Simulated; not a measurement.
How long does r²SCAN take for LiTmO2?

The system is a crystal of composition LiTmO2. A run at the r²SCAN+U level (4 atoms, 7×7×7 k mesh) took 10 min, on 2 threads of an Intel Xeon Platinum 8488C (Sapphire Rapids).

Cell: 4 atoms, space group R-3m, edges of 6.113 Å, angles of 30.4°, 12.99 Å³ per atom. Single points with forces and stress, run with an electronic-structure code. Settings: a 7×7×7 k mesh.

Method    Basis        Gap (eV)  Pressure (GPa)  Largest force (eV/Å)  Net moment (μB)  Wall time  Hardware                                                Notes
PBE+U     PAW, 420 eV  none      8.3             –                     2.00             6.0 s      4 threads, Arm Neoverse V2                              U = 3 eV on Tm; spin-polarised; also populations
PBEsol+U  PAW, 420 eV  none      2.1             1.258                 –                2.6 s      4 threads, Arm Neoverse V2                              U = 1 eV on Tm; no spin polarisation; also populations
r²SCAN+U  PAW, 500 eV  4.33      6.0             –                     –                10 min     2 threads, Intel Xeon Platinum 8488C (Sapphire Rapids)  U = 6 eV on Tm; noncollinear spin

No ratio to PBE+U is drawn for r²SCAN+U, since the runs differ in hardware and settings. The forces show that the atoms are well away from equilibrium.

The r²SCAN+U run was launched with:
    dft run input.yaml --threads 2 --pin off --max-ram 5632MiB --backend cpu --events-out ev --progress --plain --runs-dir out

Times are wall-clock times, each measured once on a host shared with other jobs, which makes it rough. The program was a development build of December 2026, and later builds may differ in speed. With spin, its times can include a search for a lower state. Gaps are read on the k mesh, which can miss the band edges. Some runs may not have reached the lowest state. Results belong to these settings; their convergence is not shown here.
